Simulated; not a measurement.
# What r²SCAN and MP2 cost for C2H3BOS

C2H3BOS (SMILES C=CSB=O) has 8 atoms, and is taken here as neutral and with spin multiplicity 1. A run at the MP2/def2-TZVPP level (208 basis functions) finished in 12 s, on 2 threads of an Intel Xeon at 2.5 GHz (Skylake/Cascade Lake).

Neighbour distances include: C–S 1.78 Å, B–S 1.77 Å, B–O 1.21 Å, C–C 1.33 Å. Single points, computed with an electronic-structure code. Each one ran with 2 threads of an Intel Xeon at 2.5 GHz (Skylake/Cascade Lake).

| Method | Basis | Energy (hartree) | Correlation energy (hartree) | HOMO–LUMO gap (eV) | Dipole (D) | Wall time | Notes |
| --- | --- | --- | --- | --- | --- | --- | --- |
| PBE0 | def2-TZVPD (224 functions) | −576.05187 | – | 6.47 | 3.50 | 14 s | also forces |
| MP2 | def2-TZVPP (208 functions) | −575.49527 | −0.81491 | – | – | 12 s | 9 frozen orbitals |
| CCSD(T) | def2-SVP (89 functions) | −575.05192 | −0.71580 | – | – | 11 s | 9 frozen orbitals |

No ratio to PBE0/def2-TZVPD is drawn for MP2/def2-TZVPP or CCSD(T)/def2-SVP, since the runs differ in settings.

Another geometry was used too. Neighbour distances include: C–S 1.77 Å, B–S 1.76 Å, B–O 1.19 Å, C–C 1.32 Å. Single point, run with an electronic-structure code. Settings: def2-SVP (89 functions); no search from other starts. r²SCAN-D4 took 2.4 s on 2 threads of an Intel Xeon at 2.5 GHz (Skylake/Cascade Lake). Result: energy −575.93365 hartree.

The MP2/def2-TZVPP run was launched with `dft run input.yaml --threads 2 --pin off --max-ram 4350MiB --events-out events.jsonl --progress --plain --runs-dir runs`.

Times are wall-clock times, each measured once on a host shared with other jobs, which makes it rough. The times of the program are those of a development build of December 2026. Unless noted, its times include a search for a lower state from other starts. Results belong to these settings; their convergence is not shown here.
